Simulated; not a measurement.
# How long does CCSD(T) take for C3H7FOSn?

C3H7FOSn (SMILES CC(C)[O][Sn][F]) has 13 atoms, and is taken here as neutral and with spin multiplicity 1. A run at the CCSD(T)/def2-TZVPP level (303 basis functions) took 13 s, on one NVIDIA H100 GPU and 2 threads of an AMD EPYC 7R13 (Zen 3). Every run below took under a minute.

Neighbour distances include: Sn–F 1.96 Å, Sn–O 1.96 Å, C–O 1.42 Å, C–C 1.52 Å. Single points, computed with an electronic-structure code. Settings: core potential. Hardware for each run: one NVIDIA H100 GPU and 2 threads of an AMD EPYC 7R13 (Zen 3).

| Method | Basis | Energy (hartree) | Correlation energy (hartree) | HOMO–LUMO gap (eV) | Dipole (D) | Wall time | Notes |
| --- | --- | --- | --- | --- | --- | --- | --- |
| PBE-D4 | def2-TZVPP (303 functions) | −507.77396 | – | 3.41 | 1.46 | 6.0 s | also forces |
| r²SCAN-D4 | def2-TZVPP (303 functions) | −508.03508 | – | 3.77 | 1.48 | 5.5 s | also forces |
| B3LYP-D4 | def2-TZVPP (303 functions) | −508.20302 | – | 4.97 | 1.67 | 12 s | also forces |
| PBE0-D4 | def2-TZVPP (303 functions) | −507.79232 | – | 5.40 | – | 8.0 s |  |
| ωB97X-V | def2-TZVPP (303 functions) | −507.99046 | – | 9.61 | – | 11 s |  |
| B2PLYP | def2-TZVPP (303 functions) | −507.68334 | – | – | – | 11 s | 9 frozen orbitals |
| MP2 | def2-QZVPP (577 functions) | −507.15650 | −1.61597 | – | – | 13 s | 9 frozen orbitals |
| CCSD(T) | def2-TZVPP (303 functions) | −506.91943 | −1.39569 | – | – | 13 s | 9 frozen orbitals |

No ratio to PBE-D4/def2-TZVPP is drawn for the higher levels, because of different settings or a GPU on a shared host.

Another geometry was used too. Neighbour distances include: Sn–F 1.95 Å, Sn–O 1.96 Å, C–O 1.42 Å, C–C 1.52 Å. Single points, computed with an electronic-structure code. Settings: def2-TZVPP (303 functions); core potential. Each run used 4 threads of an Arm Neoverse V1.

| Method | Energy (hartree) | Correlation energy (hartree) | HOMO–LUMO gap (eV) | Wall time | Notes |
| --- | --- | --- | --- | --- | --- |
| LDA | −505.47991 | – | 3.47 | 2.1 s |  |
| RPA@PBE | −507.48200 | −2.03932 | – | 17 s | 9 frozen orbitals |

At the same numerical settings on the same kind of machine, RPA@PBE took about 8.1 times as long as LDA.

The CCSD(T)/def2-TZVPP run was launched with `dft run in.yaml --threads 2 --pin off --events-out ev --progress --plain --max-ram 32768MiB --backend cuda --devices 0, --max-vram 18GiB`.

Each time is the wall time of a single run on a shared host, where other jobs can slow it. Other jobs may have used the GPU too. The times of the program are those of a development build of December 2026. Unless noted, its times include a search for a lower state from other starts. The results hold for the settings shown, and need not be converged.
